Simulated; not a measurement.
# The cost of calculations on CH2BCl

CH2BCl (SMILES [BH2-]=[C+]Cl) has 5 atoms, and is taken here as neutral and with spin multiplicity 1. A run at the CCSD(T)/def2-TZVPP level (132 basis functions) finished in 14 s, on 1 thread of an Arm Neoverse V2.

Neighbour distances: C–Cl 1.62 Å, B–C 1.38 Å, B–H 1.17 Å. Single points, computed with an electronic-structure code. Hardware for each run: 1 thread of an Arm Neoverse V2.

| Method | Basis | Energy (hartree) | Wall time | Notes |
| --- | --- | --- | --- | --- |
| r²SCAN-D4 | def2-SVP (56 functions) | −523.96695 | 0.96 s | no search from other starts |
| HF | STO-3G (21 functions) | −517.36421 | 0.08 s |  |

No cost ratio is given, since the runs differ in settings.

Another geometry was used too. Neighbour distances: C–Cl 1.62 Å, B–C 1.39 Å, B–H 1.20 Å. Single point, run with an electronic-structure code. Settings: def2-TZVPP (132 functions). CCSD(T) (7 frozen orbitals) took 14 s on 1 thread of an Arm Neoverse V2. Result: energy −523.62317 hartree, correlation energy −0.49556 hartree.

The CCSD(T)/def2-TZVPP run was launched with `dft run input.yaml --threads 1 --pin off --max-ram 2610MiB --events-out events.jsonl --progress --plain --runs-dir runs`.

Each time is the wall time of a single run on a shared host, where other jobs can slow it. The program was a development build of December 2026, and later builds may differ in speed. Unless noted, its times include a search for a lower state from other starts. Results belong to these settings; their convergence is not shown here.
